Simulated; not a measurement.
The cost of calculations on GeH2SF4

GeH2SF4 has 8 atoms, and is taken here as neutral and with spin multiplicity 1. A geometry optimisation at the PBE0-D4/def2-SVP level (116 basis functions) finished in 93 s, on 2 threads of an Arm Neoverse V1. Every run below took under five minutes.

Neighbour distances at the start: Ge–S 2.23 Å, Ge–F 1.71 Å, S–H 1.36 Å, F–H 0.91 Å. No bond of normal length joins GeHSF3 and HF, which come within 2.66 Å. Geometry optimisation, computed with an electronic-structure code. Settings: def2-SVP (116 functions). PBE0-D4 took 93 s on 2 threads of an Arm Neoverse V1. Result: energy −2874.43779 hartree, dipole 1.58 D.

Neighbour distances at the start: Ge–S 2.24 Å, Ge–F 1.74 Å, S–H 1.37 Å, F–H 0.94 Å. No bond of normal length joins GeHSF3 and HF, which come within 2.28 Å. Geometry optimisation, run with an electronic-structure code. Settings: def2-SVP (116 functions). BLYP-D4 took 15 s on 4 threads of an Intel Xeon Platinum 8375C (Ice Lake). Result: energy −2875.23989 hartree, dipole 1.50 D.

The PBE0-D4 run was launched with:
    dft run input.yaml --threads 2 --pin off --max-ram 3072MiB --backend cpu --events-out ev --progress --plain --runs-dir out

Each time is the wall time of a single run on a shared host, where other jobs can slow it. The times of the program are those of a development build of December 2026. Unless noted, its times include a search for a lower state from other starts. Results belong to these settings; their convergence is not shown here.
